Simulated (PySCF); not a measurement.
C5H5F3O: results and run times by method

C5H5F3O (SMILES FC(F)(F)OC1=CCC1) has 14 atoms, and is taken here as neutral and with spin multiplicity 1. An NMR calculation at the PBE0/pcSseg-1 level (178 basis functions) needed 42 s in PySCF, on 1 thread of an Arm Neoverse V1. Every run below took under a minute.

Neighbour distances: C–F 1.33 to 1.34 Å, C–O 1.32 to 1.39 Å, C–C 1.33 to 1.55 Å, C–H 1.07 to 1.09 Å. NMR calculations, computed with PySCF 2.14.0 (with in-house routines). Settings: pcSseg-1 (178 functions); density fitting. Each run used 1 thread of an Arm Neoverse V1.

Method  Mean C shielding (ppm)  Mean H shielding (ppm)  HOMO–LUMO gap (eV)  Wall time  Notes
B97-D   91.9                    28.70                   5.53                37 s
OPBE    99.4                    28.51                   5.57                36 s
PBE0    95.9                    28.56                   7.72                42 s       also field gradients

No ratio to B97-D is drawn for PBE0, since the runs differ in settings.

Times are wall-clock times, each measured once on a shared host, where other jobs can slow it. Results belong to these settings; their convergence is not shown here.
